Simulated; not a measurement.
The cost of calculations on Hf15CuSi16O64

The system is a supercell of composition Hf15CuSi16O64. A run at the r²SCAN level (96 atoms, 1×1×1 k mesh) finished in 6.6 s, on one NVIDIA H100 GPU and 4 threads of an AMD EPYC 7R13 (Zen 3). Every run below took under ten seconds.

Cell: 96 atoms, edges of 11.159 Å, angles of 106.9°, 106.9° and 114.8°, 11.07 Å³ per atom. Single points with forces, run with an electronic-structure code. Settings: a 1×1×1 k mesh; spin-polarised; total moment held. Hardware for each run: one NVIDIA H100 GPU and 4 threads of an AMD EPYC 7R13 (Zen 3).

Method  Basis                         Gap (eV)  Largest force (eV/Å)  Net moment (μB)  Wall time  Notes
PBE     PAW (an earlier set), 420 eV  0.02      0.031                 1.00             3.2 s      started from an earlier run
r²SCAN  PAW (an earlier set), 500 eV  0.05      0.412                 1.00             6.6 s

No ratio is drawn from the two times, since the runs differ in settings.

Each time is the wall time of a single run on a shared host, where other jobs can slow it. Other jobs may have used the GPU too. The program was a development build of December 2026, and later builds may differ in speed. With spin, its times can include a search for a lower state. Gaps lie between the cell's highest filled and lowest empty level on the k mesh. The 1×1×1 mesh is coarse, and a denser one would cost more. The results hold for the settings shown, and need not be converged.
